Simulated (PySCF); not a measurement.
How long does PBE0 take for CsBrCl?

CsBrCl has 3 atoms, and is taken here with a charge of +1 and with spin multiplicity 1. A run at the PBE0-D3(BJ)/def2-TZVP level (114 basis functions) took 3.9 s in PySCF, on 1 thread of an Arm Neoverse V1. Every run below took under ten seconds.

Neighbour distances: Cs–Br 3.92 Å, Cs–Cl 3.57 Å, Br–Cl 2.18 Å. Single points, computed with PySCF 2.14.0 (with in-house routines). Settings: def2-TZVP (114 functions); density fitting; core potential. Hardware for each run: 1 thread of an Arm Neoverse V1.

Method            Energy (hartree)  HOMO–LUMO gap (eV)  Wall time  Notes
BP86-D3(BJ)       −3054.72186       2.47                4.9 s
PBE-D3(BJ)        −3053.78954       2.48                4.9 s
TPSS-D3(BJ)       −3054.29504       2.68                7.0 s
HF                −3051.63311       11.76               0.95 s
CAM-B3LYP-D3(BJ)  −3054.46292       7.32                2.7 s
LC-ωPBE           −3053.89263       9.98                5.7 s
PBE0-D3(BJ)       −3053.90512       4.82                3.9 s      also fields on a grid

With matching settings and hardware, LC-ωPBE took about 1.2 times as long as PBE-D3(BJ). No ratio to PBE-D3(BJ) is drawn for TPSS-D3(BJ), CAM-B3LYP-D3(BJ) or PBE0-D3(BJ), because of different settings or a very short run.

Times are wall-clock times, each measured once on a shared host, where other jobs can slow it. Results belong to these settings; their convergence is not shown here.
